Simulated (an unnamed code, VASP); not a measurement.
# The cost of calculations on Ti24HO47

The system is a supercell of composition Ti24HO47 with a charge of +1 per cell. A relaxation of the atoms at the HSE06 level (72 atoms, 1×1×1 shifted k mesh) needed 26 s in the unnamed code, on one NVIDIA GB200 GPU and 8 threads of an Arm Neoverse V2.

Starting cell: 72 atoms, edges of 9.183, 9.183 and 8.817 Å, angles of 90°, 10.33 Å³ per atom. Relaxation of the atoms, computed with the unnamed code. Further output: populations and analysis of states. Settings: plane waves to 420 eV with PAW; a 1×1×1 shifted k mesh; no spin polarisation; symmetry off. HSE06 took 26 s on one NVIDIA GB200 GPU and 8 threads of an Arm Neoverse V2. Result: gap 3.78 eV.

Cell: 72 atoms, edges of 9.183, 9.183 and 8.817 Å, angles of 90°, 10.33 Å³ per atom. Its atoms' positions may differ from those above. Single point with forces and stress, computed with VASP 6.6.1. Settings: plane waves to 520 eV with PAW (H, O, Ti_sv); a 1×1×1 shifted k mesh; no spin polarisation; symmetry off; PBEsol. Result: largest force 0.095 eV/Å.

The HSE06 run was launched with `dft run in.yaml --threads 8 --pin off --max-ram 118750MiB --runs-dir r --events-out ev --progress --plain --backend cuda --devices 0, --max-vram 170GiB`.

Times are wall-clock times, each measured once on a host shared with other jobs, which makes it rough. Other jobs may have used the GPU too. The times of the unnamed code are those of a development build of December 2026. Gaps lie between the cell's highest filled and lowest empty level on the k mesh. The 1×1×1 mesh is coarse, and a denser one would cost more. Results belong to these settings; their convergence is not shown here.
